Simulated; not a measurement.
# Timings for CHBrI: PBE, CCSD(T) and more

CHBrI has 4 atoms, and is taken here with a charge of −1 and with spin multiplicity 1. A run at the CCSD(T)/def2-TZVPPD level (170 basis functions) needed 2.4 min, on 2 threads of an Arm Neoverse V1. Every run below took under five minutes.

Neighbour distances: C–I 2.26 Å, C–Br 1.86 Å, Br–H 1.80 Å. Single points, computed with an electronic-structure code. Settings: def2-TZVPPD (170 functions); core potential. Each run used 2 threads of an Arm Neoverse V1.

| Method | Energy (hartree) | Correlation energy (hartree) | HOMO–LUMO gap (eV) | Wall time | Notes |
| --- | --- | --- | --- | --- | --- |
| PBE-D4 | −2910.02237 | – | – | 3.1 s |  |
| r²SCAN-D4 | −2910.53385 | – | – | 6.5 s |  |
| B3LYP-D4 | −2910.58381 | – | – | 4.8 s |  |
| PBE0-D4 | −2910.11702 | – | 2.99 | 4.3 s |  |
| ωB97M-V | −2910.25432 | – | – | 16 s |  |
| CCSD(T) | −2908.34844 | −1.01530 | – | 2.4 min | 14 frozen orbitals |

With matching settings and hardware, r²SCAN-D4 took about 2.1 times as long as PBE-D4, ωB97M-V about 5.1 times and CCSD(T) about 48 times.

The CCSD(T) run was launched with `dft run in.yaml --threads 2 --pin off --events-out ev --progress --plain --max-ram 4352MiB`.

Times are wall-clock times, each measured once on a host shared with other jobs, which makes it rough. The times of the program are those of a development build of December 2026. Unless noted, its times include a search for a lower state from other starts. The results hold for the settings shown, and need not be converged.
